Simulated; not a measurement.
# Zr3TiO8 at 3 levels of theory: results, times and hardware

The system is a crystal of composition Zr3TiO8. A run at the HSE06 level (12 atoms, 4×4×4 k mesh) took 23 s, on 8 threads of an Intel Xeon Platinum 8488C (Sapphire Rapids). Every run below took under a minute.

Cell: 12 atoms, space group Pm-3m, edges of 5.000 Å, angles of 90°, 10.41 Å³ per atom. Single points with forces and stress, run with an electronic-structure code. Settings: no spin polarisation.

| Method | Basis | k mesh | Gap (eV) | Pressure (GPa) | Largest force (eV/Å) | Wall time | Hardware |
| --- | --- | --- | --- | --- | --- | --- | --- |
| PBEsol | PAW (an earlier set), 420 eV | 4×4×4 | 1.68 | 0.0 | 0.000 | 2.2 s | 4 threads, Intel Xeon at 2.6 GHz (Ice Lake) |
| r²SCAN | PAW (an earlier set), 500 eV | 6×6×6 | 2.08 | 3.7 | 0.018 | 4.0 s | 8 threads, Intel Xeon Platinum 8375C (Ice Lake) |
| HSE06 | PAW (an earlier set), 420 eV | 4×4×4 | 3.22 | 0.4 | 0.050 | 23 s | 8 threads, Intel Xeon Platinum 8488C (Sapphire Rapids) |

No ratio to PBEsol is drawn for r²SCAN or HSE06, since the runs differ in hardware and settings. From PBEsol to HSE06 the gap goes from 1.68 to 3.22 eV.

Starting cell: 12 atoms, space group Pm-3m, edges of 5.062 Å, angles of 90°, 10.81 Å³ per atom. Relaxations of cell and atoms, computed with an electronic-structure code. Settings: a 6×6×6 k mesh; no spin polarisation.

| Method | Basis | Relaxed volume (Å³/atom) | Gap (eV) | Wall time | Hardware | Notes |
| --- | --- | --- | --- | --- | --- | --- |
| PBEsol | PAW (an earlier set), 420 eV | 10.41 | 1.69 | 34 s | 8 threads, AMD EPYC 7571 | also fields on a grid |
| r²SCAN | PAW (an earlier set), 500 eV | 10.56 | 2.04 | 19 s | 8 threads, Intel Xeon Platinum 8259CL (Cascade Lake) |  |

No cost ratio is given, since the runs differ in hardware and settings.

The HSE06 run was launched with `dft run input.yaml --threads 8 --pin off --max-ram 22528MiB --backend cpu --events-out ev --progress --plain --runs-dir out`.

Each time is the wall time of a single run on a host shared with other jobs, which makes it rough. The program was a development build of December 2026, and later builds may differ in speed. Gaps are read on the k mesh, which can miss the band edges. The results hold for the settings shown, and need not be converged.
